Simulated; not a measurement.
# Timings for SrLa2O4: PBE, HSE06 and more

The system is a crystal of composition SrLa2O4. A run at the HSE06 level (14 atoms, 4×4×4 k mesh) took 2.1 min, on one NVIDIA H100 GPU and 2 threads of an AMD EPYC 7R13 (Zen 3). Every run below took under five minutes.

Cell: 14 atoms, space group Fd-3m, edges of 7.299 Å, angles of 60°, 19.64 Å³ per atom. Single points with forces, stress and bands on a path, computed with an electronic-structure code. Settings: a 4×4×4 k mesh; no spin polarisation. Hardware for each run: one NVIDIA H100 GPU and 2 threads of an AMD EPYC 7R13 (Zen 3).
- PBE (plane waves to 420 eV with PAW; also fields on a grid): 5.0 s; gap 3.81 eV, pressure 1.0 GPa, largest force 0.014 eV/Å
- r²SCAN (plane waves to 500 eV with PAW; also fields on a grid): 6.8 s; gap 4.25 eV, pressure 0.0 GPa, largest force 0.001 eV/Å
- HSE06 (plane waves to 420 eV with PAW): 2.1 min; gap 5.14 eV, pressure −0.8 GPa, largest force 0.070 eV/Å
- PBE0 (plane waves to 420 eV with PAW): 2.0 min; gap 5.86 eV, pressure −0.7 GPa, largest force 0.064 eV/Å

No ratio to PBE is drawn for r²SCAN, HSE06 or PBE0, since the runs differ in settings. From PBE to HSE06 the gap goes from 3.81 to 5.14 eV.

Starting cell: 14 atoms, space group Fd-3m, edges of 7.324 Å, angles of 60°, 19.84 Å³ per atom. Relaxations of cell and atoms, computed with an electronic-structure code. Settings: a 4×4×4 k mesh; no spin polarisation. Each run used one NVIDIA H100 GPU and 2 threads of an AMD EPYC 7R13 (Zen 3).
- PBEsol (plane waves to 420 eV with PAW): 7.4 s; relaxed volume 19.16 Å³/atom, gap 3.75 eV
- r²SCAN (plane waves to 500 eV with PAW): 13 s; relaxed volume 19.64 Å³/atom, gap 4.25 eV

No ratio is drawn from the two times, since the runs differ in settings.

Each time is the wall time of a single run on a host shared with other jobs, which makes it rough. Other jobs may have used the GPU too. The times of the program are those of a development build of December 2026. Gaps are read on the k mesh, which can miss the band edges. The results hold for the settings shown, and need not be converged.
